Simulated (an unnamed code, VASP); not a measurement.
# The cost of calculations on SrHfN2

The system is a crystal of composition SrHfN2. A relaxation of cell and atoms at the r²SCAN+rVV10 level (4 atoms, 8×8×8 k mesh) finished in 1.7 min in the unnamed code, on 2 threads of an Arm Neoverse V1.

Starting cell: 4 atoms, space group R3m, edges of 6.672 Å, angles of 31.4°, 17.85 Å³ per atom. Relaxation of cell and atoms, computed with the unnamed code. Settings: plane waves to 500 eV with PAW; an 8×8×8 k mesh; no spin polarisation. r²SCAN+rVV10 took 1.7 min on 2 threads of an Arm Neoverse V1. Result: relaxed volume 18.04 Å³/atom, gap 2.23 eV.

Another cell: 8 atoms, space group Cm, edges of 6.617, 13.397 and 6.702 Å, angles of 31.3°, 31.4° and 31.4°, 17.84 Å³ per atom. Single point with forces, stress and fields on a grid, run with VASP 6.6.1. Settings: plane waves to 600 eV with PAW (Hf_pv, N, Sr_sv); a 6×4×6 k mesh; no spin polarisation; PBEsol. Result: gap 1.84 eV, pressure 0.0 GPa, largest force 0.071 eV/Å.

The r²SCAN+rVV10 run was launched with `dft run input.yaml --threads 2 --pin off --max-ram 2211MiB --backend cpu --events-out ev --progress --plain --runs-dir out`.

Times are wall-clock times, each measured once on a host shared with other jobs, which makes it rough. The unnamed code was a development build of December 2026, and later builds may differ in speed. Gaps are read on the k mesh, which can miss the band edges. Results belong to these settings; their convergence is not shown here.
